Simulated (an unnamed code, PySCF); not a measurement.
# Timings for C5H5N: CCSD(T) and more

C5H5N (SMILES C=CC=CC#N) has 11 atoms, and is taken here as neutral and with spin multiplicity 1. A run at the CCSD(T)/def2-TZVPP level (256 basis functions) needed 43 s in the unnamed code, on 4 threads of an Intel Xeon 6975P-C (Granite Rapids).

Neighbour distances: C–N 1.15 Å, C–C 1.33 to 1.44 Å, C–H 1.08 to 1.09 Å. Single points, run with the unnamed code. Each one ran with 4 threads of an Intel Xeon 6975P-C (Granite Rapids).

| Method | Basis | Energy (hartree) | Correlation energy (hartree) | HOMO–LUMO gap (eV) | Dipole (D) | Wall time | Notes |
| --- | --- | --- | --- | --- | --- | --- | --- |
| LDA | def2-TZVPP (256 functions) | −246.08182 | – | 3.40 | – | 0.65 s |  |
| BLYP-D4 | def2-TZVPP (256 functions) | −248.26324 | – | 3.41 | – | 1.1 s |  |
| B97M-V | def2-TZVPP (256 functions) | −248.33169 | – | 3.77 | – | 3.1 s |  |
| r²SCAN-D4 | def2-TZVPP (256 functions) | −248.18311 | – | 3.70 | 4.76 | 1.9 s | also forces |
| HF | cc-pVTZ-DK (250 functions) | −246.84356 | – | – | 5.13 | 0.75 s | density fitting; also forces |
| HSE06-D4 | def2-TZVPP (256 functions) | −248.01709 | – | 4.51 | – | 1.6 s |  |
| PBE0-D4 | def2-TZVPP (256 functions) | −248.03115 | – | 5.26 | – | 1.4 s |  |
| r²SCANh-D4 | def2-TZVPP (256 functions) | −248.16874 | – | 4.39 | – | 2.0 s |  |
| B2PLYP | def2-TZVPP (256 functions) | −248.12042 | – | – | – | 3.4 s | 6 frozen orbitals |
| MP2 | def2-QZVPP (492 functions) | −247.78976 | −1.03011 | – | – | 15 s | 6 frozen orbitals |
| RPA@PBE | def2-TZVPP (256 functions) | −248.23900 | −1.54729 | – | – | 2.9 s | 6 frozen orbitals |
| CCSD(T) | def2-TZVPP (256 functions) | −247.79653 | −1.04710 | – | – | 43 s | 6 frozen orbitals |

At the same numerical settings on the same kind of machine, B2PLYP/def2-TZVPP took about 3.2 times as long as BLYP-D4/def2-TZVPP, RPA@PBE/def2-TZVPP about 2.8 times and CCSD(T)/def2-TZVPP about 40 times. No ratio to BLYP-D4/def2-TZVPP is drawn for r²SCAN-D4/def2-TZVPP or MP2/def2-QZVPP, since the runs differ in settings.

Another geometry was used too. Neighbour distances: C–N 1.15 Å, C–C 1.34 to 1.44 Å, C–H 1.08 to 1.09 Å. Single points, computed with PySCF 2.14.0. Settings: def2-TZVPD (267 functions); density fitting. Each one ran with 2 threads of an AMD EPYC (Zen 3).

| Method | Energy (hartree) | HOMO–LUMO gap (eV) | Dipole (D) |
| --- | --- | --- | --- |
| PBE | −248.01070 | 3.41 | 4.64 |
| r²SCAN | −248.17971 | 3.68 | 4.78 |
| HF | −246.74791 | 10.90 | 5.19 |
| PBE0 | −248.02360 | 5.24 | 4.78 |

The CCSD(T)/def2-TZVPP run was launched with `dft run in.yaml --threads 4 --pin off --events-out ev --progress --plain --max-ram 10444MiB`.

Times are wall-clock times, each measured once on a shared host, where other jobs can slow it. The unnamed code was a development build of December 2026, and later builds may differ in speed. Unless noted, its times include a search for a lower state from other starts. The results hold for the settings shown, and need not be converged.
